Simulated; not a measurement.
What r²SCAN and HSE06 cost for TiB64N64

The system is a supercell of composition TiB64N64 with a charge of +2 per cell. A run at the HSE06 level (129 atoms, 1×1×1 shifted k mesh) finished in 80 s, on one NVIDIA H100 GPU and 4 threads of an AMD EPYC 7R13 (Zen 3). Every run below took under five minutes.

Cell: 129 atoms, edges of 9.953, 9.953 and 12.991 Å, angles of 90°, 90° and 120°, 8.64 Å³ per atom. Single points with forces, run with an electronic-structure code. Settings: a 1×1×1 shifted k mesh; no spin polarisation. Hardware for each run: one NVIDIA H100 GPU and 4 threads of an AMD EPYC 7R13 (Zen 3).

Method  Basis                         Gap (eV)  Largest force (eV/Å)  Wall time
r²SCAN  PAW (an earlier set), 500 eV  0.36      0.137                 4.9 s
HSE06   PAW (an earlier set), 420 eV  1.87      0.415                 80 s

No cost ratio is given, since the runs differ in settings.

Each time is the wall time of a single run on a host shared with other jobs, which makes it rough. Other jobs may have used the GPU too. The program was a development build of December 2026, and later builds may differ in speed. Gaps lie between the cell's highest filled and lowest empty level on the k mesh. The 1×1×1 mesh is coarse, and a denser one would cost more. The results hold for the settings shown, and need not be converged.
